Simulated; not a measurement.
Timings for C3B: PBE, CCSD(T) and more

C3B has 4 atoms, and is taken here with a charge of −1 and with spin multiplicity 1. A run at the CCSD(T)/def2-TZVPD level (148 basis functions) finished in 19 s, on 4 threads of an Arm Neoverse V1, building on an earlier run. Every run below took under a minute.

Neighbour distances: C–C 1.30 to 1.32 Å, B–C 1.39 Å. Single points, run with an electronic-structure code. Settings: def2-TZVPD (148 functions). Each one ran with 4 threads of an Arm Neoverse V1.

Method     Energy (hartree)  Correlation energy (hartree)  HOMO–LUMO gap (eV)  Wall time  Notes
PBE-D4     −138.78565        –                             –                   2.7 s      no search from other starts; started from an earlier run
r²SCAN-D4  −138.87781        –                             –                   9.0 s      no search from other starts; started from an earlier run
PBE0-D4    −138.78287        –                             1.44                8.0 s
CCSD(T)    −138.64453        −0.56093                      –                   19 s       4 frozen orbitals; no search from other starts; started from an earlier run

No ratio to PBE-D4 is drawn for r²SCAN-D4, PBE0-D4 or CCSD(T), because of different settings or a start from an earlier run.

The CCSD(T) run was launched with:
    dft run in.yaml --threads 4 --pin off --events-out ev --progress --plain --max-ram 3916MiB

Each time is the wall time of a single run on a shared host, where other jobs can slow it. The program was a development build of December 2026, and later builds may differ in speed. Unless noted, its times include a search for a lower state from other starts. Results belong to these settings; their convergence is not shown here.
